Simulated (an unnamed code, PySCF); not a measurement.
# Timings for C2H5FGeSi: PBE, CCSD(T) and more

C2H5FGeSi (SMILES C#[C][GeH2][SiH2]F) has 10 atoms, and is taken here as neutral and with spin multiplicity 1.

Neighbour distances include: Ge–Si 2.38 Å, Ge–C 1.90 Å, Si–F 1.63 Å, C–C 1.22 Å. NMR calculations, computed with PySCF 2.14.0 (with in-house routines). Settings: pcSseg-2 (284 functions); density fitting. Hardware for each run: 1 thread of an Arm Neoverse V1.

| Method | Mean C shielding (ppm) | Mean H shielding (ppm) | HOMO–LUMO gap (eV) | Wall time |
| --- | --- | --- | --- | --- |
| OPBE | 95.1 | 26.71 | 5.30 | 45 s |
| PBE | 87.3 | 26.62 | 5.14 | 46 s |
| B3LYP | 86.3 | 27.00 | 6.73 | 34 s |
| LC-ωPBE | 87.4 | 27.02 | 11.91 | 58 s |
| PBE0 | 89.3 | 26.81 | 7.14 | 36 s |

On like hardware and at like settings, PBE0 took about 0.79 times as long as PBE. A ratio under one can come from fewer iterations or a quieter host.

Neighbour distances include: Ge–Si 2.38 Å, Ge–C 1.90 Å, Si–F 1.63 Å, C–C 1.22 Å. Single points, run with the unnamed code. Hardware for each run: 2 threads of an Intel Xeon 6975P-C (Granite Rapids).

| Method | Basis | Energy (hartree) | Correlation energy (hartree) | Notes |
| --- | --- | --- | --- | --- |
| MP2 | def2-TZVPP (253 functions) | −2543.40111 | −0.93021 | 17 frozen orbitals |
| CCSD(T) | def2-SVP (117 functions) | −2542.70236 | −0.82188 | 17 frozen orbitals |

Another geometry was used too. Neighbour distances include: Ge–Si 2.33 Å, Ge–C 1.90 Å, Si–F 1.61 Å, C–C 1.20 Å. Single point, computed with the unnamed code. Settings: def2-SVP (117 functions); no search from other starts; r²SCAN-D4 on 2 threads of an Intel Xeon 6975P-C (Granite Rapids). Result: energy −2544.91818 hartree, HOMO–LUMO gap 5.73 eV.

The CCSD(T)/def2-SVP run was launched with `dft run input.yaml --threads 2 --pin off --max-ram 5220MiB --events-out events.jsonl --progress --plain --runs-dir runs`.

Each time is the wall time of a single run on a shared host, where other jobs can slow it. The unnamed code was a development build of December 2026. The results hold for the settings shown, and need not be converged.
